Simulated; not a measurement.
# GeN2H3 at 2 levels of theory: results, times and hardware

GeN2H3 (SMILES N[N]=[GeH]) has 6 atoms, and is taken here as neutral and with spin multiplicity 2. A run at the r²SCAN-D4/def2-SVP level (75 basis functions) finished in 5.7 s, on 1 thread of an Intel Xeon at 2.5 GHz (Skylake/Cascade Lake).

Neighbour distances: Ge–N 1.84 Å, N–N 1.30 Å, Ge–H 1.72 Å, N–H 1.01 to 1.02 Å. Single points, run with an electronic-structure code. Settings: unrestricted. Each one ran with 1 thread of an Intel Xeon at 2.5 GHz (Skylake/Cascade Lake).
- r²SCAN-D4 (def2-SVP, 75 functions; no search from other starts): 5.7 s; energy −2187.80574 hartree
- HF (STO-3G, 31 functions): 1.3 s; energy −2160.84282 hartree

No cost ratio is given, since the runs differ in settings.

The r²SCAN-D4/def2-SVP run was launched with `dft run input.yaml --threads 1 --pin off --max-ram 2610MiB --events-out events.jsonl --progress --plain --runs-dir runs`.

Each time is the wall time of a single run on a shared host, where other jobs can slow it. The times of the program are those of a development build of December 2026. Unless noted, its times include a search for a lower state from other starts. Results belong to these settings; their convergence is not shown here.
